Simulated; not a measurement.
# GaSi2HClF at 2 levels of theory: results, times and hardware

GaSi2HClF has 6 atoms, and is taken here as neutral and with spin multiplicity 1. A run at the r²SCAN-D4/def2-SVP level (105 basis functions) finished in 1.4 s, on 2 threads of an Intel Xeon 6975P-C (Granite Rapids).

Neighbour distances: Ga–F 1.90 Å, Si–Cl 2.25 Å, Si–Si 2.31 Å, Si–H 1.53 Å. No bond of normal length joins Si2HCl and GaF, which come within 2.68 Å. Single points, computed with an electronic-structure code. Each run used 2 threads of an Intel Xeon 6975P-C (Granite Rapids).

| Method | Basis | Energy (hartree) | HOMO–LUMO gap (eV) | Wall time | Notes |
| --- | --- | --- | --- | --- | --- |
| r²SCAN-D4 | def2-SVP (105 functions) | −3063.69897 | 1.28 | 1.4 s | no search from other starts |
| HF | STO-3G (51 functions) | −3025.16912 | – | 1.1 s |  |

No cost ratio is given, since the runs differ in settings.

The r²SCAN-D4/def2-SVP run was launched with `dft run input.yaml --threads 2 --pin off --max-ram 4350MiB --events-out events.jsonl --progress --plain --runs-dir runs`.

Each time is the wall time of a single run on a host shared with other jobs, which makes it rough. The times of the program are those of a development build of December 2026. Unless noted, its times include a search for a lower state from other starts. Results belong to these settings; their convergence is not shown here.
